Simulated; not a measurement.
# The cost of calculations on CH2AlFSn

CH2AlFSn (SMILES [CH2]=[Sn-][Al+][F]) has 6 atoms, and is taken here as neutral and with spin multiplicity 3, which need not be its ground state. A run at the r²SCAN-D4/def2-SVP level (82 basis functions) needed 1.3 s, on 2 threads of an Intel Xeon 6975P-C (Granite Rapids). Every run below took under ten seconds.

Neighbour distances: Al–Sn 2.55 Å, Sn–C 2.17 Å, Al–F 1.66 Å, C–H 1.08 Å. Single points, computed with an electronic-structure code. Settings: unrestricted. Each one ran with 2 threads of an Intel Xeon 6975P-C (Granite Rapids).
- r²SCAN-D4 (def2-SVP, 82 functions; no search from other starts; core potential): 1.3 s; energy −595.65695 hartree
- HF (STO-3G, 48 functions): 0.96 s; energy −6338.83243 hartree

No cost ratio is given, since the runs differ in settings.

The r²SCAN-D4/def2-SVP run was launched with `dft run input.yaml --threads 2 --pin off --max-ram 4350MiB --events-out events.jsonl --progress --plain --runs-dir runs`.

Each time is the wall time of a single run on a host shared with other jobs, which makes it rough. The program was a development build of December 2026, and later builds may differ in speed. Unless noted, its times include a search for a lower state from other starts. The results hold for the settings shown, and need not be converged.
